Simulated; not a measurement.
# Li4Si at 3 levels of theory: results, times and hardware

Li4Si has 5 atoms, and is taken here with a charge of −1 and with spin multiplicity 2. A run at the PBE0-D4/def2-TZVPD level (111 basis functions) finished in 7.0 s, on 4 threads of an Arm Neoverse V1. Every run below took under ten seconds.

Neighbour distances: Li–Si 2.36 to 2.43 Å, Li–Li 3.13 to 3.14 Å. Single points, run with an electronic-structure code. Settings: def2-TZVPD (111 functions); unrestricted. Each one ran with 4 threads of an Arm Neoverse V1.
- PBE-D4 (no search from other starts; started from an earlier run): 1.5 s; energy −319.35982 hartree
- r²SCAN-D4 (no search from other starts; started from an earlier run): 4.5 s; energy −319.54319 hartree
- PBE0-D4: 7.0 s; energy −319.39328 hartree

No ratio to PBE-D4 is drawn for r²SCAN-D4 or PBE0-D4, because of different settings or a start from an earlier run. The highest filled level lies above zero in at least one run, where the extra charge is then held only by the finite basis.

The PBE0-D4 run was launched with `dft run in.yaml --threads 4 --pin off --events-out ev --progress --plain --max-ram 3916MiB`.

Each time is the wall time of a single run on a host shared with other jobs, which makes it rough. The program was a development build of December 2026, and later builds may differ in speed. Unless noted, its times include a search for a lower state from other starts. The results hold for the settings shown, and need not be converged.
